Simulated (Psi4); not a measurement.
The cost of calculations on CH4FSb

CH4FSb has 7 atoms, and is taken here with a charge of −1 and with spin multiplicity 2. A run at the MP2/def2-SVPD level (107 basis functions) finished in 28 s in Psi4, on 1 thread of an AMD EPYC 7571. Every run below took under five minutes.

Neighbour distances: Sb–F 1.93 Å, C–Sb 2.14 Å, Sb–H 1.72 Å, C–H 1.09 Å. Single points, computed with Psi4 1.11. Settings: def2-SVPD (107 functions); unrestricted; core potential.

Method   Energy (hartree)  Correlation energy (hartree)  Wall time  Hardware                                       Notes
HF       −378.75014        –                             26 s       1 thread, AMD EPYC 7571                        also forces
ωB97M-V  −380.39289        –                             3.4 min    1 thread, Intel Xeon 6975P-C (Granite Rapids)
B2PLYP   −380.09388        –                             34 s       1 thread, Intel Xeon 6975P-C (Granite Rapids)  6 frozen orbitals; density fitting for correlation
MP2      −379.25106        −0.50092                      28 s       1 thread, AMD EPYC 7571                        6 frozen orbitals

No ratio to HF is drawn for ωB97M-V, B2PLYP or MP2, since the runs differ in hardware or settings. The highest filled level lies above zero in at least one run, where the extra charge is then held only by the finite basis.

The MP2 run was launched with:
    python job.py

Times are wall-clock times, each measured once on a shared host, where other jobs can slow it. The results hold for the settings shown, and need not be converged.
